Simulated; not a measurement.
How long does r²SCAN take for C2H5AlGa?

C2H5AlGa (SMILES C[CH]([AlH])[Ga]) has 9 atoms, and is taken here as neutral and with spin multiplicity 2. A run at the r²SCAN-D4/def2-SVP level (103 basis functions) finished in 3.9 s, on 2 threads of an Intel Xeon Platinum 8488C (Sapphire Rapids). Every run below took under a minute.

Neighbour distances include: Ga–C 2.16 Å, Al–C 2.01 Å, C–C 1.56 Å, Al–H 1.61 Å. Single points, run with an electronic-structure code. Settings: unrestricted. Each run used 2 threads of an Intel Xeon Platinum 8488C (Sapphire Rapids).

Method     Basis                     Energy (hartree)  Wall time  Notes
r²SCAN-D4  def2-SVP (103 functions)  −2245.95451       3.9 s      no search from other starts
HF         STO-3G (42 functions)     −2217.61941       13 s

No ratio is drawn from the two times, since the runs differ in settings. ⟨S²⟩ of the unrestricted determinant reaches 1.80, against 0.75 for a pure spin state.

The r²SCAN-D4/def2-SVP run was launched with:
    dft run input.yaml --threads 2 --pin off --max-ram 4350MiB --events-out events.jsonl --progress --plain --runs-dir runs

Each time is the wall time of a single run on a shared host, where other jobs can slow it. The times of the program are those of a development build of December 2026. Unless noted, its times include a search for a lower state from other starts. The results hold for the settings shown, and need not be converged.
